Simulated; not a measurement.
# What LDA and CCSD(T) cost for InSiNH4ClF

InSiNH4ClF (SMILES N[SiH](F)[InH][Cl]) has 9 atoms, and is taken here as neutral and with spin multiplicity 1. A run at the CCSD(T)/def2-TZVPP level (252 basis functions) took 68 s, on 4 threads of an AMD EPYC 9R45 (Zen 5).

Neighbour distances include: In–Cl 2.38 Å, In–Si 2.56 Å, Si–F 1.61 Å, Si–N 1.69 Å. Single points, computed with an electronic-structure code. Settings: core potential. Each one ran with 4 threads of an AMD EPYC 9R45 (Zen 5).

| Method | Basis | Energy (hartree) | Correlation energy (hartree) | HOMO–LUMO gap (eV) | Dipole (D) | Wall time | Notes |
| --- | --- | --- | --- | --- | --- | --- | --- |
| LDA | def2-TZVPP (252 functions) | −1093.01301 | – | 3.48 | – | 0.60 s |  |
| revPBE-D4 | def2-TZVPP (252 functions) | −1096.94310 | – | 3.68 | – | 0.85 s |  |
| B97M-V | def2-TZVPP (252 functions) | −1096.84109 | – | 3.93 | – | 3.0 s |  |
| r²SCAN-D4 | def2-TZVPP (252 functions) | −1097.02237 | – | 4.07 | 2.54 | 1.9 s | also forces |
| CAM-B3LYP-D4 | def2-TZVPP (252 functions) | −1097.03774 | – | 7.56 | – | 1.8 s |  |
| HSE06-D4 | def2-TZVPP (252 functions) | −1096.62644 | – | 4.70 | – | 1.6 s |  |
| PBE0-D4 | def2-TZVPP (252 functions) | −1096.64936 | – | 5.46 | – | 1.4 s |  |
| B2PLYP | def2-TZVPP (252 functions) | −1096.51580 | – | – | – | 2.5 s | 16 frozen orbitals |
| MP2 | def2-QZVPP (456 functions) | −1095.45711 | −1.31355 | – | – | 7.5 s | 16 frozen orbitals |
| RPA@PBE | def2-TZVPP (252 functions) | −1095.67974 | −1.64324 | – | – | 2.4 s | 16 frozen orbitals |
| CCSD(T) | def2-TZVPP (252 functions) | −1095.23721 | −1.12468 | – | – | 68 s | 16 frozen orbitals |

With matching settings and hardware, B2PLYP/def2-TZVPP took about 0.80 times as long as B97M-V/def2-TZVPP, RPA@PBE/def2-TZVPP about 0.77 times and CCSD(T)/def2-TZVPP about 22 times. A ratio under one can come from fewer iterations or a quieter host. No ratio to B97M-V/def2-TZVPP is drawn for MP2/def2-QZVPP, since the runs differ in settings.

The CCSD(T)/def2-TZVPP run was launched with `dft run in.yaml --threads 4 --pin off --events-out ev --progress --plain --max-ram 10444MiB`.

Each time is the wall time of a single run on a host shared with other jobs, which makes it rough. The program was a development build of December 2026, and later builds may differ in speed. Unless noted, its times include a search for a lower state from other starts. The results hold for the settings shown, and need not be converged.
